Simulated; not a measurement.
# How long does r²SCAN take for RhGa?

The system is a crystal of composition RhGa. A relaxation of cell and atoms at the r²SCAN level (2 atoms, 18×18×18 k mesh) needed 80 s, on 1 thread of an Arm Neoverse V1.

Starting cell: 2 atoms, space group Pm-3m, edges of 3.034 Å, angles of 90°, 13.96 Å³ per atom. Relaxations of cell and atoms, computed with an electronic-structure code. Settings: an 18×18×18 k mesh; no spin polarisation. Hardware for each run: 1 thread of an Arm Neoverse V1.
- PBE-D3(BJ) (plane waves to 420 eV with PAW): 39 s; relaxed volume 13.54 Å³/atom, no gap
- r²SCAN (plane waves to 500 eV with PAW): 80 s; relaxed volume 13.54 Å³/atom, no gap

No cost ratio is given, since the runs differ in settings.

The r²SCAN run was launched with `dft run input.yaml --threads 1 --pin off --max-ram 2560MiB --backend cpu --events-out ev --progress --plain --runs-dir out`.

Times are wall-clock times, each measured once on a host shared with other jobs, which makes it rough. The times of the program are those of a development build of December 2026. Results belong to these settings; their convergence is not shown here.
